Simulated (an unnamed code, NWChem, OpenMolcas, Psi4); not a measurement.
# The cost of calculations on InHOCl2

InHOCl2 (SMILES [OH][In]([Cl])[Cl]) has 5 atoms, and is taken here as neutral and with spin multiplicity 1. A run at the CCSD(T)/def2-SVP level (81 basis functions) needed 17 s in the unnamed code, on 1 thread of an Arm Neoverse V2.

Neighbour distances: In–Cl 2.29 to 2.31 Å, In–O 1.96 Å, O–H 0.96 Å. Single points, run with the unnamed code. Settings: def2-SVP (81 functions); core potential. Hardware for each run: 1 thread of an Arm Neoverse V2.

| Method | Energy (hartree) | Correlation energy (hartree) | HOMO–LUMO gap (eV) | Wall time | Notes |
| --- | --- | --- | --- | --- | --- |
| PBE | −1185.65869 | – | 4.06 | 6.0 s |  |
| SVWN5 | −1182.29767 | – | 3.97 | 3.9 s |  |
| r²SCAN | −1186.09475 | – | 4.65 | 13 s |  |
| HF | −1183.41896 | – | 13.58 | 2.3 s |  |
| B3LYP | −1186.20490 | – | 6.00 | 7.2 s |  |
| HSE06 | −1185.71409 | – | 5.83 | 8.4 s |  |
| PBE0 | −1185.73384 | – | 6.61 | 8.1 s |  |
| B2PLYP | −1185.48357 | – | – | 13 s | 15 frozen orbitals |
| MP2 | −1183.95214 | −0.53318 | – | 2.9 s | 15 frozen orbitals |
| RPA@PBE | −1184.20970 | −0.84310 | – | 11 s | 15 frozen orbitals |
| CCSD(T) | −1183.99458 | −0.57562 | – | 17 s | 15 frozen orbitals |

At the same numerical settings on the same kind of machine, PBE0 took about 1.3 times as long as PBE, B2PLYP about 2.1 times and RPA@PBE about 1.9 times. No ratio to PBE is drawn for MP2 or CCSD(T), since the runs differ in settings. MP2 gives 93 % of the correlation energy of CCSD(T).

The geometry is the same as above. Single points, computed with Psi4 1.11. Settings: def2-SVP (81 functions); core potential.

| Method | Energy (hartree) | Correlation energy (hartree) | HOMO–LUMO gap (eV) | Dipole (D) | Hardware | Notes |
| --- | --- | --- | --- | --- | --- | --- |
| PBE | −1185.65869 | – | 4.06 | 1.52 | 1 thread, Intel Xeon 6975P-C (Granite Rapids) | also forces |
| r²SCAN | −1186.09476 | – | 4.65 | 1.57 | 1 thread, Intel Xeon 6975P-C (Granite Rapids) |  |
| HF | −1183.41896 | – | 13.58 | 1.51 | 1 thread, Intel Xeon 6975P-C (Granite Rapids) | also forces |
| ωB97M-V | −1186.00224 | – | 10.95 | 1.47 | 1 thread, Intel Xeon Platinum 8175M (Skylake) |  |
| B2PLYP | −1185.48360 | – | – | – | 1 thread, Intel Xeon Platinum 8175M (Skylake) | 15 frozen orbitals; density fitting for correlation |
| MP2 | −1183.95214 | −0.53318 | – | – | 1 thread, Intel Xeon 6975P-C (Granite Rapids) | 15 frozen orbitals |
| MP3 | −1183.97443 | −0.55547 | – | – | 1 thread, Intel Xeon 6975P-C (Granite Rapids) | 15 frozen orbitals |
| CCSD | −1183.98149 | −0.56253 | – | – | 1 thread, Intel Xeon 6975P-C (Granite Rapids) | 15 frozen orbitals |

MP2 gives 95 % of the correlation energy of CCSD.

The geometry is the same as above. Single points, computed with OpenMolcas 26.06. Settings: def2-SVP (81 functions); core potential. Each run used 1 thread of an AMD EPYC 7R43 (Zen 3).

| Method | Energy (hartree) | Correlation energy (hartree) | HOMO–LUMO gap (eV) | Dipole (D) | Notes |
| --- | --- | --- | --- | --- | --- |
| PBE | −1185.65869 | – | 4.06 | 1.52 | also forces |
| r²SCAN | −1186.09462 | – | 4.65 | 1.57 | also forces |
| HF | −1183.41896 | – | 13.58 | 1.51 | also forces |
| B3LYP | −1186.20490 | – | 6.00 | 1.47 | also forces |
| B2PLYP | −1185.48357 | – | – | – | 15 frozen orbitals |
| MP2 | −1183.95214 | −0.53318 | – | – | 15 frozen orbitals |
| CCSD(T) | −1183.99458 | −0.57562 | – | – | 15 frozen orbitals |

MP2 gives 93 % of the correlation energy of CCSD(T).

The geometry is the same as above. Single points, run with NWChem 7.3.0. Settings: def2-SVP (81 functions); core potential. Each run used 1 thread of an Intel Xeon at 2.3 GHz.

| Method | Energy (hartree) | Correlation energy (hartree) | HOMO–LUMO gap (eV) | Dipole (D) | Notes |
| --- | --- | --- | --- | --- | --- |
| PBE | −1185.65869 | – | 4.06 | 1.52 | also forces |
| HF | −1183.41896 | – | 13.58 | 1.51 | also forces |
| PBE0 | −1185.73384 | – | – | 1.51 | also forces |
| MP2 | −1183.95214 | −0.53318 | – | – | 15 frozen orbitals; also forces |
| CCSD(T) | −1183.99458 | −0.57562 | – | – | 15 frozen orbitals |

MP2 gives 93 % of the correlation energy of CCSD(T).

The CCSD(T) (unnamed code) run was launched with `dft run in.yaml --threads 1 --pin off --max-ram 3480MiB --events-out events.jsonl --progress --plain --runs-dir runs`.

Each time is the wall time of a single run on a shared host, where other jobs can slow it. The unnamed code was a development build of December 2026, and later builds may differ in speed. Unless noted, its times include a search for a lower state from other starts. The results hold for the settings shown, and need not be converged.
